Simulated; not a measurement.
# What HF and r²SCAN cost for Ga2N2H6Cl2

Ga2N2H6Cl2 has 12 atoms, and is taken here as neutral and with spin multiplicity 1. A run at the r²SCAN-D4/def2-SVP level (158 basis functions) needed 5.4 s, on 2 threads of an Arm Neoverse V1. Every run below took under ten seconds.

Neighbour distances include: Ga–Ga 2.77 Å, Ga–Cl 2.06 Å, Ga–N 1.83 to 2.05 Å, Ga–H 1.55 to 1.75 Å. Single points, run with an electronic-structure code. Each one ran with 2 threads of an Arm Neoverse V1.

| Method | Basis | Energy (hartree) | HOMO–LUMO gap (eV) | Wall time | Notes |
| --- | --- | --- | --- | --- | --- |
| r²SCAN-D4 | def2-SVP (158 functions) | −4882.40769 | 4.99 | 5.4 s | no search from other starts |
| HF | STO-3G (70 functions) | −4822.12014 | – | 0.95 s |  |

No cost ratio is given, since the runs differ in settings.

The r²SCAN-D4/def2-SVP run was launched with `dft run input.yaml --threads 2 --pin off --max-ram 6090MiB --events-out events.jsonl --progress --plain --runs-dir runs`.

Each time is the wall time of a single run on a shared host, where other jobs can slow it. The program was a development build of December 2026, and later builds may differ in speed. Unless noted, its times include a search for a lower state from other starts. The results hold for the settings shown, and need not be converged.
